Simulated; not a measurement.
# Timings for Cs8Sn8SiI23: r²SCAN and HSE06

The system is a supercell of composition Cs8Sn8SiI23 with a charge of −3 per cell. A run at the HSE06 level (40 atoms, 1×1×1 shifted k mesh) took 26 s, on one NVIDIA GB200 GPU and 8 threads of an Arm Neoverse V2. Every run below took under a minute.

Cell: 40 atoms, edges of 12.314 Å, angles of 90°, 46.69 Å³ per atom. Single points with forces, populations and analysis of states, run with an electronic-structure code. Settings: a 1×1×1 shifted k mesh; no spin polarisation; symmetry off. Hardware for each run: one NVIDIA GB200 GPU and 8 threads of an Arm Neoverse V2.
- r²SCAN (plane waves to 500 eV with PAW): 5.0 s; gap 0.99 eV, largest force 0.286 eV/Å
- HSE06 (plane waves to 420 eV with PAW): 26 s; gap 1.30 eV, largest force 0.241 eV/Å

No ratio is drawn from the two times, since the runs differ in settings.

The HSE06 run was launched with `dft run in.yaml --threads 8 --pin off --max-ram 118750MiB --runs-dir r --events-out ev --progress --plain --backend cuda --devices 0, --max-vram 170GiB`.

Times are wall-clock times, each measured once on a host shared with other jobs, which makes it rough. Other jobs may have used the GPU too. The program was a development build of December 2026, and later builds may differ in speed. Gaps lie between the cell's highest filled and lowest empty level on the k mesh. The results hold for the settings shown, and need not be converged.
